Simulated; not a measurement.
# CH4AlPSi at 2 levels of theory: results, times and hardware

CH4AlPSi has 8 atoms, and is taken here as neutral and with spin multiplicity 3, which need not be its ground state. A run at the PBE0/def2-TZVPD level (202 basis functions) needed 15 s, on 1 thread of an Intel Xeon 6975P-C (Granite Rapids).

Neighbour distances include: Si–P 2.10 Å, Al–P 2.33 Å, Al–Si 2.59 Å, Si–C 1.87 Å. Single point, run with an electronic-structure code. Settings: def2-TZVPD (202 functions); unrestricted. PBE0 took 15 s on 1 thread of an Intel Xeon 6975P-C (Granite Rapids). Result: energy −913.31837 hartree.

Another geometry was used too. Neighbour distances include: Si–P 2.14 Å, Al–P 2.33 Å, Al–Si 2.60 Å, Si–C 1.91 Å. Single point, run with an electronic-structure code. Settings: def2-SVP (88 functions); unrestricted; no search from other starts. r²SCAN-D4 took 2.9 s on 1 thread of an Intel Xeon 6975P-C (Granite Rapids). Result: energy −913.28240 hartree.

The PBE0/def2-TZVPD run was launched with `dft run input.yaml --threads 1 --pin off --max-ram 2610MiB --events-out events.jsonl --progress --plain --runs-dir runs`.

Times are wall-clock times, each measured once on a host shared with other jobs, which makes it rough. The program was a development build of December 2026, and later builds may differ in speed. Unless noted, its times include a search for a lower state from other starts. Results belong to these settings; their convergence is not shown here.
